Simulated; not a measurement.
# What HF and r²SCAN cost for CH6OSiSn

CH6OSiSn (SMILES CO[SiH]=[SnH2]) has 10 atoms, and is taken here as neutral and with spin multiplicity 1. A run at the r²SCAN-D4/def2-SVP level (102 basis functions) needed 1.9 s, on 2 threads of an Arm Neoverse V2. Every run below took under ten seconds.

Neighbour distances include: Sn–Si 2.56 Å, Si–O 1.61 Å, C–O 1.39 Å, Sn–H 1.77 to 1.81 Å. Single points, run with an electronic-structure code. Hardware for each run: 2 threads of an Arm Neoverse V2.
- r²SCAN-D4 (def2-SVP, 102 functions; no search from other starts; core potential): 1.9 s; energy −620.49509 hartree
- HF (STO-3G, 52 functions): 0.38 s; energy −6363.55534 hartree

No cost ratio is given, since the runs differ in settings.

The r²SCAN-D4/def2-SVP run was launched with `dft run input.yaml --threads 2 --pin off --max-ram 4350MiB --events-out events.jsonl --progress --plain --runs-dir runs`.

Times are wall-clock times, each measured once on a host shared with other jobs, which makes it rough. The times of the program are those of a development build of December 2026. Unless noted, its times include a search for a lower state from other starts. The results hold for the settings shown, and need not be converged.
